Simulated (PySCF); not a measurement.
# How long does B3LYP take for C5H8F2?

C5H8F2 (SMILES C=CC(F)(F)CC) has 15 atoms, and is taken here as neutral and with spin multiplicity 1. A run at the B3LYP/def2-TZVP level (265 basis functions) needed 25 s in PySCF, on 1 thread of an Intel Xeon at 2.7 GHz.

Neighbour distances: C–F 1.36 to 1.37 Å, C–C 1.33 to 1.52 Å, C–H 1.09 to 1.10 Å. NMR calculation, run with PySCF 2.14.0 (with in-house routines). Settings: pcSseg-1 (159 functions); density fitting; continuum solvent, chloroform. PBE0 took 20 s on 1 thread of an Intel Xeon at 2.7 GHz. Result: mean C shielding 97.5 ppm, mean H shielding 28.13 ppm, HOMO–LUMO gap 7.90 eV.

The geometry is the same as above. Single point, run with PySCF 2.14.0 (with in-house routines). Settings: def2-TZVP (265 functions); density fitting; continuum solvent, chloroform. B3LYP took 25 s on 1 thread of an Intel Xeon at 2.7 GHz. Result: energy −395.19165 hartree, HOMO–LUMO gap 7.33 eV, dipole 2.57 D.

Times are wall-clock times, each measured once on a shared host, where other jobs can slow it. Results belong to these settings; their convergence is not shown here.
